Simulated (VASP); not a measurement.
# The cost of calculations on Ta

The system is a crystal of composition Ta. A relaxation of cell and atoms at the r²SCAN level (8 atoms, 8×8×8 k mesh) took 28 min in VASP, with 1 MPI rank on an Intel Xeon.

Starting cell: 8 atoms, space group Pm-3n, edges of 5.312 Å, angles of 90°, 18.73 Å³ per atom. Relaxations of cell and atoms, run with VASP 6.6.1. Settings: plane waves to 600 eV with PAW (Ta_pv); an 8×8×8 k mesh; no spin polarisation.
- LDA: 14 min with 1 MPI rank on an AMD EPYC (Zen 5); relaxed volume 17.74 Å³/atom, no gap
- PBEsol: 10 min with 1 MPI rank on an AMD EPYC (Zen 5); relaxed volume 18.14 Å³/atom, no gap
- r²SCAN: 28 min with 1 MPI rank on an Intel Xeon; relaxed volume 18.55 Å³/atom, no gap

No ratio to LDA is drawn for r²SCAN, since the runs differ in hardware and settings. The cell relaxes to 18.55 Å³ per atom with r²SCAN, against 17.74 with LDA. The time of r²SCAN includes a first step with PBE, which took 2.8 min.

Each step of the r²SCAN run was launched with `mpirun -np 1 vasp_std > vasp.out`.

Each time is the wall time of a single run on a shared host, where other jobs can slow it. Results belong to these settings; their convergence is not shown here.
